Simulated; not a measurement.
# How long does r²SCAN take for ReP?

The system is a crystal of composition ReP. A run at the r²SCAN level (2 atoms, 12×12×12 k mesh) took 5.9 s, on 2 threads of an Arm Neoverse V1.

Cell: 2 atoms, space group F-43m, edges of 3.754 Å, angles of 60°, 18.70 Å³ per atom. Single points with forces, stress and populations, computed with an electronic-structure code. Settings: a 12×12×12 k mesh; no spin polarisation. Hardware for each run: 2 threads of an Arm Neoverse V1.
- LDA (plane waves to 420 eV with PAW): 2.5 s; no gap, pressure −7.6 GPa
- PBEsol (plane waves to 420 eV with PAW): 2.7 s; no gap, pressure −4.7 GPa
- r²SCAN (plane waves to 500 eV with PAW; also fields on a grid): 5.9 s; no gap, pressure −2.9 GPa

No ratio to LDA is drawn for r²SCAN, since the runs differ in settings.

The r²SCAN run was launched with `dft run input.yaml --threads 2 --pin off --max-ram 2662MiB --backend cpu --events-out ev --progress --plain --runs-dir out`.

Each time is the wall time of a single run on a shared host, where other jobs can slow it. The times of the program are those of a development build of December 2026. Results belong to these settings; their convergence is not shown here.
